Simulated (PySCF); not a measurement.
Timings for C15H15Eu: PBE, PBE0 and more

C15H15Eu has 31 atoms, and is taken here as neutral and with spin multiplicity 1. A run at the PBE0 level (318 basis functions) needed 44 s in PySCF, on 8 threads of an Arm Neoverse V1, building on an earlier run. Every run below took under five minutes.

Neighbour distances: Eu–C 2.74 to 2.78 Å, C–C 1.42 Å, C–H 1.09 Å. Single points with forces, run with PySCF 2.14.0. Settings: Eu lcecp-1-SVP with ECP52, C def2-SVP, H def2-SVP (318 functions); density fitting; 6 f electrons in the core, outside the multiplicity; started from an earlier run. Each one ran with 8 threads of an Arm Neoverse V1.

Method  Energy (hartree)  HOMO–LUMO gap (eV)  Wall time
PBE     −614.86208        2.59                36 s
HF      −611.26413        8.90                27 s
PBE0    −614.92224        4.30                44 s
ωB97X   −615.45960        8.11                60 s

No ratio to PBE is drawn for PBE0 or ωB97X, because of a start from an earlier run.

The PBE0 run was launched with:
    OMP_NUM_THREADS=8 python run.py

Times are wall-clock times, each measured once on a host shared with other jobs, which makes it rough. Results belong to these settings; their convergence is not shown here.
